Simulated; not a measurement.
# CH7ClGeSi at 2 levels of theory: results, times and hardware

CH7ClGeSi has 11 atoms, and is taken here with a charge of +1 and with spin multiplicity 2. A run at the ωB97X/cc-pVTZ-DK level (239 basis functions) finished in 24 s, on 4 threads of an Arm Neoverse V2.

Neighbour distances include: Ge–Cl 2.18 Å, Ge–Si 2.38 Å, Si–C 1.87 Å, Ge–H 1.54 Å. Single point with forces, run with an electronic-structure code. Settings: x2c-TZVPPall (261 functions); restricted open-shell. SVWN5 took 15 s on 4 threads of an Arm Neoverse V2. Result: energy −2886.23486 hartree.

Another geometry was used too. Neighbour distances include: Ge–Cl 2.29 Å, Ge–Si 2.50 Å, Si–C 1.96 Å, Ge–H 1.61 to 1.62 Å. The geometry need not be a minimum. Single point, run with an electronic-structure code. Settings: cc-pVTZ-DK (239 functions); restricted open-shell. ωB97X took 24 s on 4 threads of an Arm Neoverse V2. Result: energy −2892.63103 hartree.

The ωB97X/cc-pVTZ-DK run was launched with `dft run in.yaml --threads 4 --pin off --events-out ev --progress --plain --max-ram 10444MiB`.

Times are wall-clock times, each measured once on a host shared with other jobs, which makes it rough. The program was a development build of December 2026, and later builds may differ in speed. Unless noted, its times include a search for a lower state from other starts. Results belong to these settings; their convergence is not shown here.
